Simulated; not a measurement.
# Timings for B4N3H7O: r²SCAN, CCSD(T) and more

B4N3H7O (SMILES BN1BNBNB1O) has 15 atoms, and is taken here as neutral and with spin multiplicity 1. A run at the CCSD(T)/def2-SVP level (147 basis functions) needed 97 s, on 2 threads of an Intel Xeon at 2.5 GHz (Skylake/Cascade Lake). Every run below took under five minutes.

Neighbour distances include: B–O 1.37 Å, B–N 1.42 to 1.48 Å, O–H 0.98 Å, N–H 1.02 Å. Single points, computed with an electronic-structure code. Each run used 2 threads of an Intel Xeon at 2.5 GHz (Skylake/Cascade Lake).

| Method | Basis | Energy (hartree) | Correlation energy (hartree) | Wall time | Notes |
| --- | --- | --- | --- | --- | --- |
| MP2 | def2-TZVPP (346 functions) | −342.73233 | −1.23301 | 35 s | 8 frozen orbitals |
| CCSD(T) | def2-SVP (147 functions) | −342.20137 | −1.08714 | 97 s | 8 frozen orbitals |

No cost ratio is given, since the runs differ in settings.

Another geometry was used too. Neighbour distances include: B–O 1.36 Å, B–N 1.41 to 1.47 Å, O–H 0.96 Å, N–H 1.01 Å. Single point, computed with an electronic-structure code. Settings: def2-SVP (147 functions); no search from other starts. r²SCAN-D4 took 6.0 s on 2 threads of an Intel Xeon at 2.5 GHz (Skylake/Cascade Lake). Result: energy −342.96357 hartree, HOMO–LUMO gap 5.32 eV.

The CCSD(T)/def2-SVP run was launched with `dft run input.yaml --threads 2 --pin off --max-ram 5220MiB --events-out events.jsonl --progress --plain --runs-dir runs`.

Times are wall-clock times, each measured once on a host shared with other jobs, which makes it rough. The times of the program are those of a development build of December 2026. Unless noted, its times include a search for a lower state from other starts. The results hold for the settings shown, and need not be converged.
